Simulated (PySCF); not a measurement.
C2H14F3GeN5Si4 at 2 levels of theory: results, times and hardware

C2H14F3GeN5Si4 (SMILES C=C[SiH]1[NH][GeH2][NH][SiH2]N[Si](F)(F)N[SiH](F)N1) has 29 atoms, and is taken here as neutral and with spin multiplicity 1. An NMR calculation at the PBE0/6-31G* level (272 basis functions) finished in 2.8 min in PySCF, on 1 thread of an Arm Neoverse V1. Every run below took under five minutes.

Neighbour distances include: Ge–N 1.82 Å, Si–F 1.60 to 1.62 Å, Si–N 1.70 to 1.75 Å, Si–C 1.88 Å. NMR calculation with field gradients and fields on a grid, computed with PySCF 2.14.0 (with in-house routines). Settings: 6-31G* (272 functions); density fitting. PBE0 took 2.8 min on 1 thread of an Arm Neoverse V1. Result: mean C shielding 65.4 ppm, mean H shielding 28.36 ppm, HOMO–LUMO gap 6.55 eV.

Another geometry was used too. Neighbour distances include: Ge–N 1.87 Å, Si–F 1.59 Å, Si–N 1.72 to 1.76 Å, Si–C 1.90 Å. NMR calculation, run with PySCF 2.14.0 (with in-house routines). Settings: 6-31G* (272 functions); density fitting. BP86 took 2.8 min on 1 thread of an Arm Neoverse V1. Result: mean C shielding 64.1 ppm, mean H shielding 28.47 ppm, HOMO–LUMO gap 4.55 eV.

Times are wall-clock times, each measured once on a host shared with other jobs, which makes it rough. The results hold for the settings shown, and need not be converged.
